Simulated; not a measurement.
# C3H9B: results and run times by method

C3H9B has 13 atoms, and is taken here with a charge of +1 and with spin multiplicity 2. A run at the CCSD(T)/cc-pVDZ level (101 basis functions) needed 2.9 min, on 1 thread of an Arm Neoverse V2. Every run below took under five minutes.

Neighbour distances: C–C 1.52 Å, B–C 1.55 Å, C–H 1.09 to 1.12 Å, B–H 1.20 Å. Single points, run with an electronic-structure code. Settings: unrestricted. Each one ran with 1 thread of an Arm Neoverse V2.

| Method | Basis | Energy (hartree) | Correlation energy (hartree) | Wall time | Notes |
| --- | --- | --- | --- | --- | --- |
| PBE | cc-pVDZ (101 functions) | −143.95789 | – | 19 s |  |
| SVWN5 | cc-pVDZ (101 functions) | −142.72517 | – | 11 s |  |
| r²SCAN | cc-pVDZ (101 functions) | −144.08470 | – | 37 s |  |
| HF | cc-pVDZ (101 functions) | −143.14406 | – | 11 s |  |
| B3LYP | 6-31G* (78 functions) | −144.18622 | – | 19 s |  |
| MP2 | cc-pVDZ (101 functions) | −143.64005 | −0.49599 | 12 s | 4 frozen orbitals |
| CCSD(T) | cc-pVDZ (101 functions) | −143.72190 | −0.57783 | 2.9 min | 4 frozen orbitals |

No ratio to PBE/cc-pVDZ is drawn for the higher levels, because of different settings or searches for a lower state. MP2/cc-pVDZ gives 86 % of the correlation energy of CCSD(T)/cc-pVDZ.

The CCSD(T)/cc-pVDZ run was launched with `dft run job.yaml --threads 1 --pin off --max-ram 2610MiB --events-out events.jsonl --progress --plain --runs-dir runs`.

Times are wall-clock times, each measured once on a host shared with other jobs, which makes it rough. The program was a development build of December 2026, and later builds may differ in speed. Unless noted, its times include a search for a lower state from other starts. Results belong to these settings; their convergence is not shown here.
